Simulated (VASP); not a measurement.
CuHg at 2 levels of theory: results, times and hardware

The system is a crystal of composition CuHg. A run at the PBE0 level (2 atoms, 4×4×3 k mesh) finished in 29 min in VASP, with 1 MPI rank on an Intel Xeon.

Cell: 2 atoms, space group P4/mmm, edges of 3.083, 3.083 and 4.085 Å, angles of 90°, 19.42 Å³ per atom. Single point with forces, stress and populations, computed with VASP 6.6.1. Settings: plane waves to 520 eV with PAW (Cu, Hg); a 4×4×3 k mesh; spin-polarised; symmetry off. PBE0 took 29 min with 1 MPI rank on an Intel Xeon. Result: no gap, pressure −7.2 GPa, net moment 0.05 μB.

The time of PBE0 includes a first step with PBE, which took 16 s.

Starting cell: 2 atoms, space group Pm-3m, edges of 3.212, 3.212 and 3.221 Å, angles of 90°, 16.61 Å³ per atom. Relaxation of cell and atoms, computed with VASP 6.6.1. Settings: plane waves to 600 eV with PAW (Cu, Hg); a 14×14×14 k mesh; no spin polarisation. PBE took 5.7 min with 1 MPI rank on an AMD EPYC 7R13 (Zen 3). Result: relaxed volume 16.93 Å³/atom, no gap.

A busy host probably lengthened the run of PBE.

Each step of the PBE0 run was launched with:
    mpirun -np 1 vasp_std > vasp.out

Times are wall-clock times, each measured once on a shared host, where other jobs can slow it. The 4×4×3 mesh is coarse, and a denser one would cost more. The results hold for the settings shown, and need not be converged.
